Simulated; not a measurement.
Timings for SiH2SOF: r²SCAN, CCSD(T) and more

SiH2SOF (SMILES [O-][SiH](F)S) has 6 atoms, and is taken here with a charge of −1 and with spin multiplicity 1. A run at the CCSD(T)/def2-SVPD level (113 basis functions) needed 10 s, on 2 threads of an Arm Neoverse V1. Every run below took under a minute.

Neighbour distances include: Si–S 2.23 Å, Si–F 1.67 Å, Si–O 1.56 Å, S–H 1.35 Å. Single points, computed with an electronic-structure code. Each one ran with 2 threads of an Arm Neoverse V1.

Method   Basis                        Energy (hartree)  Correlation energy (hartree)  HOMO–LUMO gap (eV)  Wall time  Notes
PBE0     def2-TZVPD (187 functions)   −863.81934        –                             5.66                4.5 s      also forces
MP2      def2-TZVPPD (213 functions)  −863.01928        −0.81166                      –                   4.2 s      12 frozen orbitals
CCSD(T)  def2-SVPD (113 functions)    −862.45067        −0.69675                      –                   10 s       12 frozen orbitals

No ratio to PBE0/def2-TZVPD is drawn for MP2/def2-TZVPPD or CCSD(T)/def2-SVPD, since the runs differ in settings.

Another geometry was used too. Neighbour distances include: Si–S 2.24 Å, Si–F 1.65 Å, Si–O 1.52 Å, S–H 1.33 Å. Single point, run with an electronic-structure code. Settings: def2-SVPD (113 functions); no search from other starts. r²SCAN-D4 took 2.0 s on 2 threads of an Arm Neoverse V1. Result: energy −863.67920 hartree.

The CCSD(T)/def2-SVPD run was launched with:
    dft run input.yaml --threads 2 --pin off --max-ram 4350MiB --events-out events.jsonl --progress --plain --runs-dir runs

Times are wall-clock times, each measured once on a host shared with other jobs, which makes it rough. The program was a development build of December 2026, and later builds may differ in speed. Unless noted, its times include a search for a lower state from other starts. Results belong to these settings; their convergence is not shown here.
